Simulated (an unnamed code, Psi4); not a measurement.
# PF5: results and run times by method

PF5 (SMILES FP(F)(F)(F)F) has 6 atoms, and is taken here as neutral and with spin multiplicity 3, which need not be its ground state. A run at the CCSD/cc-pVDZ level (88 basis functions) needed 3.2 min in Psi4, on 1 thread of an Intel Xeon Platinum 8259CL (Cascade Lake).

Neighbour distances: P–F 1.54 to 1.58 Å. Single points, run with Psi4 1.11. Settings: unrestricted.

| Method | Basis | Energy (hartree) | Correlation energy (hartree) | Dipole (D) | Wall time | Hardware | Notes |
| --- | --- | --- | --- | --- | --- | --- | --- |
| r²SCAN | cc-pVDZ (88 functions) | −840.10075 | – | 0.28 | 3.0 min | 1 thread, Intel Xeon Platinum 8375C (Ice Lake) | also forces |
| HF | 3-21G (58 functions) | −833.10181 | – | 0.03 | 3.6 s | 1 thread, Intel Xeon Platinum 8259CL (Cascade Lake) |  |
| B3LYP | 6-31G* (94 functions) | −840.30006 | – | 0.38 | 51 s | 1 thread, Intel Xeon Platinum 8259CL (Cascade Lake) | Cartesian functions |
| PBE0 | cc-pVDZ (88 functions) | −839.70664 | – | 0.51 | 1.8 min | 1 thread, Intel Xeon Platinum 8375C (Ice Lake) | also forces |
| ωB97M-V | cc-pVDZ (88 functions) | −840.16099 | – | 0.74 | 4.3 min | 1 thread, Intel Xeon 6975P-C (Granite Rapids) |  |
| DSD-PBEP86 | cc-pVDZ (88 functions) | −839.18904 | – | – | 34 s | 1 thread, Intel Xeon Platinum 8488C (Sapphire Rapids) | 10 frozen orbitals; density fitting for correlation |
| MP2 | cc-pVDZ (88 functions) | −838.67006 | −1.12166 | – | 20 s | 1 thread, Intel Xeon Platinum 8375C (Ice Lake) | 10 frozen orbitals |
| MP3 | cc-pVDZ (88 functions) | −838.64203 | −1.09363 | – | 22 s | 1 thread, Intel Xeon Platinum 8488C (Sapphire Rapids) | 10 frozen orbitals |
| CCSD | cc-pVDZ (88 functions) | −838.66251 | −1.11411 | – | 3.2 min | 1 thread, Intel Xeon Platinum 8259CL (Cascade Lake) | 10 frozen orbitals |

No ratio to r²SCAN/cc-pVDZ is drawn for the higher levels, since the runs differ in hardware or settings. MP2/cc-pVDZ gives 101 % of the correlation energy of CCSD/cc-pVDZ.

The geometry is the same as above. Single points, computed with the unnamed code. Settings: cc-pVDZ (88 functions); unrestricted. Each run used 1 thread of an Arm Neoverse V1.

| Method | Energy (hartree) | Correlation energy (hartree) | Notes |
| --- | --- | --- | --- |
| PBE | −839.71594 | – |  |
| HF | −837.61517 | – |  |
| B3LYP | −840.31339 | – |  |
| PBE-QIDH | −839.39737 | – | 10 frozen orbitals |
| MP2 | −838.63939 | −1.02421 | 10 frozen orbitals |

No ratio to PBE is drawn for B3LYP, PBE-QIDH or MP2, because of different settings or searches for a lower state.

The CCSD/cc-pVDZ run was launched with `python f5p_ase.py`.

Times are wall-clock times, each measured once on a host shared with other jobs, which makes it rough. The results hold for the settings shown, and need not be converged.
